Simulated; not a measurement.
# The cost of calculations on CdGa15As16H

The system is a supercell of composition CdGa15As16H. A run at the HSE06 level (33 atoms, 1×1×1 shifted k mesh) needed 2.7 min, on 8 threads of an Arm Neoverse V1, building on an earlier run.

Cell: 33 atoms, edges of 9.812 Å, angles of 109.5°, 22.04 Å³ per atom. Single points with forces, computed with an electronic-structure code. Settings: a 1×1×1 shifted k mesh; no spin polarisation. Hardware for each run: 8 threads of an Arm Neoverse V1.

| Method | Basis | Gap (eV) | Largest force (eV/Å) | Wall time | Notes |
| --- | --- | --- | --- | --- | --- |
| PBE | PAW (an earlier set), 550 eV | 1.53 | 0.014 | 13 s |  |
| r²SCAN | PAW (an earlier set), 500 eV | 1.82 | 0.375 | 15 s |  |
| HSE06 | PAW (an earlier set), 420 eV | – | 0.318 | 2.7 min | started from an earlier run; also populations and analysis of states |

No ratio to PBE is drawn for r²SCAN or HSE06, since the runs differ in settings. At one k point in this cell, the results of HSE06 may be off.

The HSE06 run was launched with `dft run input.yaml --threads 8 --pin off --max-ram 19783MiB --backend cpu --events-out ev --progress --plain --runs-dir out`.

Each time is the wall time of a single run on a host shared with other jobs, which makes it rough. The program was a development build of December 2026, and later builds may differ in speed. Gaps lie between the cell's highest filled and lowest empty level on the k mesh. The 1×1×1 mesh is coarse, and a denser one would cost more. Results belong to these settings; their convergence is not shown here.
